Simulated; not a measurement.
# Timings for CH5CaN: r²SCAN, CCSD(T) and more

CH5CaN (SMILES [CH3][Ca][NH2]) has 8 atoms, and is taken here as neutral and with spin multiplicity 1. A run at the CCSD(T)/def2-TZVP level (128 basis functions) finished in 66 s, on 1 thread of an AMD EPYC (Zen 3). Every run below took under five minutes.

Neighbour distances: Ca–N 2.14 Å, Ca–C 2.42 Å, N–H 1.02 Å, C–H 1.11 Å. Single points, computed with an electronic-structure code. Each one ran with 1 thread of an AMD EPYC (Zen 3).

| Method | Basis | Energy (hartree) | Correlation energy (hartree) | HOMO–LUMO gap (eV) | Dipole (D) | Wall time | Notes |
| --- | --- | --- | --- | --- | --- | --- | --- |
| PBE0 | def2-TZVPD (155 functions) | −773.19215 | – | 4.04 | 4.24 | 17 s | also forces |
| CCSD(T) | def2-TZVP (128 functions) | −772.67808 | −0.67065 | – | – | 66 s | 7 frozen orbitals |

No cost ratio is given, since the runs differ in settings. A busy host probably lengthened the run of PBE0/def2-TZVPD.

Another geometry was used too. Neighbour distances: Ca–N 2.09 Å, Ca–C 2.33 Å, N–H 1.02 Å, C–H 1.09 Å. Single point, run with an electronic-structure code. Settings: def2-SVP (77 functions); no search from other starts. r²SCAN-D4 took 5.7 s on 1 thread of an AMD EPYC (Zen 3). Result: energy −773.18487 hartree.

The CCSD(T)/def2-TZVP run was launched with `dft run input.yaml --threads 1 --pin off --max-ram 2610MiB --events-out events.jsonl --progress --plain --runs-dir runs`.

Times are wall-clock times, each measured once on a shared host, where other jobs can slow it. The program was a development build of December 2026, and later builds may differ in speed. Unless noted, its times include a search for a lower state from other starts. Results belong to these settings; their convergence is not shown here.
